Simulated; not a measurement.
# The cost of calculations on CH3Cl3SeZr

CH3Cl3SeZr has 9 atoms, and is taken here as neutral and with spin multiplicity 3, which need not be its ground state. A run at the CCSD(T)/def2-SVP level (146 basis functions) needed 7.7 min, on 2 threads of an Arm Neoverse V1.

Neighbour distances: Zr–Se 2.80 Å, Zr–Cl 2.35 to 2.38 Å, C–Se 1.94 Å, C–H 1.10 Å. Single points, computed with an electronic-structure code. Settings: unrestricted; core potential. Each run used 2 threads of an Arm Neoverse V1.
- MP2 (def2-TZVPP, 303 functions; 25 frozen orbitals): 2.3 min; energy −3866.10638 hartree, correlation energy −1.31592 hartree
- CCSD(T) (def2-SVP, 146 functions; 25 frozen orbitals): 7.7 min; energy −3865.02576 hartree, correlation energy −1.05729 hartree

No cost ratio is given, since the runs differ in settings.

Another geometry was used too. Neighbour distances: Zr–Se 2.62 Å, Zr–Cl 2.30 to 2.34 Å, C–Se 1.97 Å, C–H 1.09 to 1.10 Å. Single point, run with an electronic-structure code. Settings: def2-SVP (146 functions); unrestricted; no search from other starts; core potential. r²SCAN-D4 took 26 s on 2 threads of an Arm Neoverse V1. Result: energy −3868.45250 hartree.

The CCSD(T)/def2-SVP run was launched with `dft run input.yaml --threads 2 --pin off --max-ram 6090MiB --events-out events.jsonl --progress --plain --runs-dir runs`.

Times are wall-clock times, each measured once on a host shared with other jobs, which makes it rough. The times of the program are those of a development build of December 2026. Unless noted, its times include a search for a lower state from other starts. Results belong to these settings; their convergence is not shown here.
